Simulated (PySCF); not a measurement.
# How long does r²SCAN take for YbN4H8?

YbN4H8 has 13 atoms, and is taken here with a charge of −1 and with spin multiplicity 1. A run at the r²SCAN level (129 basis functions) finished in 16 s in PySCF, on 2 threads of an Intel Xeon 6975P-C (Granite Rapids), building on an earlier run. Every run below took under a minute.

Neighbour distances: Yb–N 2.21 Å, N–H 1.02 Å. Single points with forces, computed with PySCF 2.14.0. Settings: Yb lcecp-1-SVP with ECP59, N def2-SVP, H def2-SVP (129 functions); density fitting; 13 f electrons in the core, outside the multiplicity; started from an earlier run. Each one ran with 2 threads of an Intel Xeon 6975P-C (Granite Rapids).
- r²SCAN: 16 s; energy −263.11035 hartree, HOMO–LUMO gap 4.17 eV
- HF: 3.6 s; energy −261.39715 hartree, HOMO–LUMO gap 10.92 eV

No ratio is drawn from the two times, because of a start from an earlier run.

The r²SCAN run was launched with `OMP_NUM_THREADS=2 python run.py`.

Times are wall-clock times, each measured once on a shared host, where other jobs can slow it. The results hold for the settings shown, and need not be converged.
